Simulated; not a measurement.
# How long does HSE06 take for Si19N24?

The system is a supercell of composition Si19N24 with a charge of +4 per cell. A run at the HSE06 level (43 atoms, 1×1×1 shifted k mesh) finished in 42 s, on 7 threads of an Arm Neoverse V2. Every run below took under a minute.

Starting cell: 43 atoms, edges of 7.625, 7.625 and 8.731 Å, angles of 90°, 90° and 120°, 10.22 Å³ per atom. Relaxation of the atoms, computed with an electronic-structure code. Further output: populations. Settings: plane waves to 420 eV with PAW; a 1×1×1 shifted k mesh; no spin polarisation; symmetry off. PBEsol took 34 s on 7 threads of an Arm Neoverse V2. Result: gap 0.68 eV.

Cell: 43 atoms, edges of 7.625, 7.625 and 8.731 Å, angles of 90°, 90° and 120°, 10.22 Å³ per atom. Its atoms' positions may differ from those above. Single point with forces, populations and analysis of states, run with an electronic-structure code. Settings: plane waves to 420 eV with PAW; a 1×1×1 shifted k mesh; no spin polarisation; symmetry off. HSE06 took 42 s on 7 threads of an Arm Neoverse V2. Result: gap 1.78 eV, largest force 0.525 eV/Å.

The forces show that the atoms are well away from equilibrium.

The HSE06 run was launched with `dft run in.yaml --threads 7 --pin off --max-ram 13300MiB --runs-dir r --events-out ev --progress --plain`.

Each time is the wall time of a single run on a host shared with other jobs, which makes it rough. The program was a development build of December 2026, and later builds may differ in speed. Gaps lie between the cell's highest filled and lowest empty level on the k mesh. The 1×1×1 mesh is coarse, and a denser one would cost more. Results belong to these settings; their convergence is not shown here.
